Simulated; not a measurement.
# How long does CCSDT(Q) take for BGeO?

BGeO has 3 atoms, and is taken here with a charge of +1 and with spin multiplicity 3, which need not be its ground state. A run at the CCSDT(Q)/cc-pVTZ level (103 basis functions) needed 46 s, on one NVIDIA H100 GPU and 2 threads of an AMD EPYC 7R13 (Zen 3).

Neighbour distances: Ge–O 1.62 Å, B–Ge 1.87 Å. Single points, computed with an electronic-structure code.

| Method | Basis | Energy (hartree) | Correlation energy (hartree) | Wall time | Hardware | Notes |
| --- | --- | --- | --- | --- | --- | --- |
| PBE | cc-pVTZ (103 functions) | −2176.19825 | – | 3.8 s | 1 × NVIDIA H100 + 2 threads, AMD EPYC 7R13 (Zen 3) | unrestricted |
| B97M-V | cc-pVTZ (103 functions) | −2176.21894 | – | 7.0 s | 1 × NVIDIA H100 + 2 threads, AMD EPYC 7R13 (Zen 3) | unrestricted |
| r²SCAN | cc-pVTZ (103 functions) | −2176.56376 | – | 8.0 s | 1 × NVIDIA H100 + 2 threads, AMD EPYC 7R13 (Zen 3) | unrestricted |
| HF | cc-pVTZ (103 functions) | −2174.50388 | – | 19 s | 1 thread, AMD EPYC 7R13 (Zen 3) | unrestricted |
| B3LYP | cc-pVTZ (103 functions) | −2176.65979 | – | 4.1 s | 1 × NVIDIA H100 + 2 threads, AMD EPYC 7R13 (Zen 3) | unrestricted |
| PBE0 | cc-pVTZ (103 functions) | −2176.23495 | – | 3.5 s | 1 × NVIDIA H100 + 2 threads, AMD EPYC 7R13 (Zen 3) | unrestricted |
| ωB97M-V | cc-pVTZ (103 functions) | −2176.46342 | – | 3.9 s | 1 × NVIDIA H100 + 2 threads, AMD EPYC 7R13 (Zen 3) | unrestricted |
| B2PLYP | cc-pVTZ (103 functions) | −2176.14203 | – | 9.0 s | 1 × NVIDIA H100 + 2 threads, AMD EPYC 7R13 (Zen 3) | 16 frozen orbitals; unrestricted |
| RPA@PBE | cc-pVTZ (103 functions) | −2175.06251 | −0.63632 | 6.5 s | 1 × NVIDIA H100 + 2 threads, AMD EPYC 7R13 (Zen 3) | 16 frozen orbitals; unrestricted |
| SC-NEVPT2(10,7) | cc-pVDZ (55 functions) | −2174.66500 | – | 12 s | 1 thread, Arm Neoverse V2 | frozen core; restricted open-shell |
| CCSD(T) | cc-pVTZ (103 functions) | −2174.89332 | −0.40535 | 44 s | 1 × NVIDIA H100 + 2 threads, AMD EPYC 7R13 (Zen 3) | 16 frozen orbitals; restricted open-shell |
| CCSDT(Q) | cc-pVTZ (103 functions) | −2174.89555 | −0.40757 | 46 s | 1 × NVIDIA H100 + 2 threads, AMD EPYC 7R13 (Zen 3) | 16 frozen orbitals; restricted open-shell |

No ratio to PBE/cc-pVTZ is drawn for the higher levels, because of different hardware or settings or searches for a lower state. ⟨S²⟩ of the unrestricted determinant reaches 2.78, against 2.00 for a pure spin state. CCSDT(Q)/cc-pVTZ lies 2.23 millihartree below CCSD(T)/cc-pVTZ. The T1 diagnostic reaches 0.055, so coupled cluster is less dependable here than usual.

The CCSDT(Q)/cc-pVTZ run was launched with `dft run in.yaml --threads 2 --pin off --events-out ev --progress --plain --max-ram 24576MiB --backend cuda --devices 0, --max-vram 18GiB`.

Times are wall-clock times, each measured once on a shared host, where other jobs can slow it. Other jobs may have used the GPU too. The times of the program are those of a development build of December 2026. Unless noted, its times include a search for a lower state from other starts. Results belong to these settings; their convergence is not shown here.
